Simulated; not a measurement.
# Timings for Si2NH4Br: B3LYP5 and RPA@HF

Si2NH4Br has 8 atoms, and is taken here with a charge of −1 and with spin multiplicity 2. A run at the RPA@HF/cc-pVTZ level (197 basis functions) needed 45 s, on 4 threads of an Intel Xeon Platinum 8488C (Sapphire Rapids). Every run below took under a minute.

Neighbour distances include: Si–Br 2.22 Å, Si–Si 2.22 Å, Si–N 1.71 to 1.74 Å, Si–H 1.48 to 1.49 Å. Single point, computed with an electronic-structure code. Settings: cc-pVTZ (197 functions); restricted open-shell. RPA@HF (no frozen orbitals) took 45 s on 4 threads of an Intel Xeon Platinum 8488C (Sapphire Rapids). Result: energy −3208.16948 hartree, correlation energy −1.03726 hartree.

Another geometry was used too. Neighbour distances include: Si–Br 1.96 Å, Si–Si 2.49 Å, Si–N 1.73 to 1.77 Å, Si–H 1.35 to 1.72 Å. The geometry need not be a minimum. Single point, run with an electronic-structure code. Settings: def2-TZVPD (216 functions); unrestricted. B3LYP5 took 24 s on 4 threads of an Intel Xeon Platinum 8488C (Sapphire Rapids). Result: energy −3210.08128 hartree.

The RPA@HF/cc-pVTZ run was launched with `dft run in.yaml --threads 4 --pin off --events-out ev --progress --plain --max-ram 10444MiB`.

Each time is the wall time of a single run on a host shared with other jobs, which makes it rough. The program was a development build of December 2026, and later builds may differ in speed. Unless noted, its times include a search for a lower state from other starts. Results belong to these settings; their convergence is not shown here.
